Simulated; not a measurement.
The cost of calculations on Zr30Ga2O64

The system is a supercell of composition Zr30Ga2O64. A run at the r²SCAN level (96 atoms, 1×1×1 shifted k mesh) finished in 4.8 s, on one NVIDIA GB200 GPU and 8 threads of an Arm Neoverse V2.

Cell: 96 atoms, edges of 10.256, 10.423 and 10.590 Å, angles of 90°, 99.6° and 90°, 11.63 Å³ per atom. Single point with forces, populations and analysis of states, computed with an electronic-structure code. Settings: plane waves to 500 eV with PAW; a 1×1×1 shifted k mesh; no spin polarisation; symmetry off. r²SCAN took 4.8 s on one NVIDIA GB200 GPU and 8 threads of an Arm Neoverse V2. Result: gap 0.04 eV, largest force 0.230 eV/Å.

Starting cell: 96 atoms, edges of 10.256, 10.423 and 10.590 Å, angles of 90°, 99.6° and 90°, 11.63 Å³ per atom. Its atoms' positions may differ from those above. Relaxation of the atoms, computed with an electronic-structure code. Further output: populations. Settings: plane waves to 420 eV with PAW; a 1×1×1 shifted k mesh; no spin polarisation; symmetry off. PBEsol took 8.0 s on one NVIDIA GB200 GPU and 8 threads of an Arm Neoverse V2. Result: gap 0.02 eV.

The r²SCAN run was launched with:
    dft run in.yaml --threads 8 --pin off --max-ram 118750MiB --runs-dir r --events-out ev --progress --plain --backend cuda --devices 0, --max-vram 170GiB

Each time is the wall time of a single run on a shared host, where other jobs can slow it. Other jobs may have used the GPU too. The times of the program are those of a development build of December 2026. Gaps lie between the cell's highest filled and lowest empty level on the k mesh. Results belong to these settings; their convergence is not shown here.
